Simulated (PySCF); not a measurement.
# C6H18F2P2Si2: results and run times by method

C6H18F2P2Si2 (SMILES C[Si](C)(C)P(P(F)F)[Si](C)(C)C) has 30 atoms, and is taken here as neutral and with spin multiplicity 1. An NMR calculation at the B3LYP/pcSseg-1 level (322 basis functions) finished in 2.1 min in PySCF, on 1 thread of an Arm Neoverse V1. Every run below took under five minutes.

Neighbour distances include: P–P 2.21 Å, Si–P 2.28 Å, P–F 1.62 to 1.63 Å, Si–C 1.88 Å. NMR calculations, computed with PySCF 2.14.0 (with in-house routines). Settings: pcSseg-1 (322 functions); density fitting. Each one ran with 1 thread of an Arm Neoverse V1.
- B3LYP: 2.1 min; mean C shielding 176.6 ppm, mean H shielding 31.07 ppm, HOMO–LUMO gap 5.69 eV
- PBE0 (also field gradients): 2.2 min; mean C shielding 181.9 ppm, mean H shielding 30.95 ppm, HOMO–LUMO gap 6.03 eV

No ratio is drawn from the two times, since the runs differ in settings.

Times are wall-clock times, each measured once on a shared host, where other jobs can slow it. Results belong to these settings; their convergence is not shown here.
